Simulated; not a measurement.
# Timings for BSiHClF2: HF and r²SCAN

BSiHClF2 (SMILES F[Si][BH-](F)Cl) has 6 atoms, and is taken here with a charge of −1 and with spin multiplicity 1. A run at the r²SCAN-D4/def2-SVPD level (125 basis functions) needed 1.1 s, on 2 threads of an Intel Xeon 6975P-C (Granite Rapids). Every run below took under ten seconds.

Neighbour distances include: Si–F 1.74 Å, B–Cl 1.98 Å, B–Si 1.99 Å, B–F 1.41 Å. Single points, computed with an electronic-structure code. Each one ran with 2 threads of an Intel Xeon 6975P-C (Granite Rapids).

| Method | Basis | Energy (hartree) | HOMO–LUMO gap (eV) | Wall time | Notes |
| --- | --- | --- | --- | --- | --- |
| r²SCAN-D4 | def2-SVPD (125 functions) | −974.44352 | 1.60 | 1.1 s | no search from other starts |
| HF | STO-3G (34 functions) | −961.17603 | – | 0.10 s |  |

No ratio is drawn from the two times, since the runs differ in settings.

The r²SCAN-D4/def2-SVPD run was launched with `dft run input.yaml --threads 2 --pin off --max-ram 4350MiB --events-out events.jsonl --progress --plain --runs-dir runs`.

Each time is the wall time of a single run on a host shared with other jobs, which makes it rough. The times of the program are those of a development build of December 2026. Unless noted, its times include a search for a lower state from other starts. Results belong to these settings; their convergence is not shown here.
